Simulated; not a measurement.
# How long does LC-ωPBE take for C2H3AlO2?

C2H3AlO2 has 8 atoms, and is taken here with a charge of −1 and with spin multiplicity 2. A run at the LC-ωPBE/cc-pVDZ level (89 basis functions) took 21 s, on 2 threads of an Intel Xeon Platinum 8259CL (Cascade Lake). Every run below took under a minute.

Neighbour distances include: Al–O 1.68 to 1.69 Å, Al–C 1.89 Å, C–C 1.21 Å, O–H 0.96 Å. Single points, computed with an electronic-structure code. Settings: unrestricted. Each one ran with 2 threads of an Intel Xeon Platinum 8259CL (Cascade Lake).

| Method | Basis | Energy (hartree) | Wall time | Notes |
| --- | --- | --- | --- | --- |
| BLYP | def2-TZVP (179 functions) | −470.98339 | 43 s |  |
| LC-ωPBE | cc-pVDZ (89 functions) | −470.65608 | 21 s | also forces |
| PBE0-DH | STO-3G (32 functions) | −464.22682 | 1.2 s | 9 frozen orbitals |

No ratio to BLYP/def2-TZVP is drawn for LC-ωPBE/cc-pVDZ or PBE0-DH/STO-3G, since the runs differ in settings.

The LC-ωPBE/cc-pVDZ run was launched with `dft run in.yaml --threads 2 --pin off --events-out ev --progress --plain --max-ram 4352MiB`.

Each time is the wall time of a single run on a host shared with other jobs, which makes it rough. The program was a development build of December 2026, and later builds may differ in speed. Unless noted, its times include a search for a lower state from other starts. Results belong to these settings; their convergence is not shown here.
